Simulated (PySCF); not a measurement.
# Timings for C7H6NP: CAM-B3LYP, PBE0 and more

C7H6NP (SMILES Cc1ccpc(C#N)c1) has 15 atoms, and is taken here as neutral and with spin multiplicity 1. An NMR calculation at the PBE0/pcSseg-1 level (190 basis functions) took 34 s in PySCF, on 1 thread of an Arm Neoverse V2. Every run below took under a minute.

Neighbour distances: C–P 1.74 to 1.75 Å, C–N 1.15 Å, C–C 1.38 to 1.50 Å, C–H 1.08 to 1.09 Å. NMR calculations, computed with PySCF 2.14.0 (with in-house routines). Settings: density fitting. Hardware for each run: 1 thread of an Arm Neoverse V2.

| Method | Basis | Mean C shielding (ppm) | Mean H shielding (ppm) | HOMO–LUMO gap (eV) | Wall time | Notes |
| --- | --- | --- | --- | --- | --- | --- |
| CAM-B3LYP | 6-31++G** (202 functions) | 74.4 | 25.99 | 7.11 | 41 s | continuum solvent, acetone |
| PBE0 | pcSseg-1 (190 functions) | 58.2 | 26.07 | 5.13 | 34 s | also field gradients and fields on a grid |
| WP04 | STO-3G (55 functions) | 128.8 | 27.41 | 4.77 | 12 s | continuum solvent, dichloromethane |

No ratio to CAM-B3LYP/6-31++G** is drawn for PBE0/pcSseg-1 or WP04/STO-3G, since the runs differ in settings.

Each time is the wall time of a single run on a shared host, where other jobs can slow it. The results hold for the settings shown, and need not be converged.
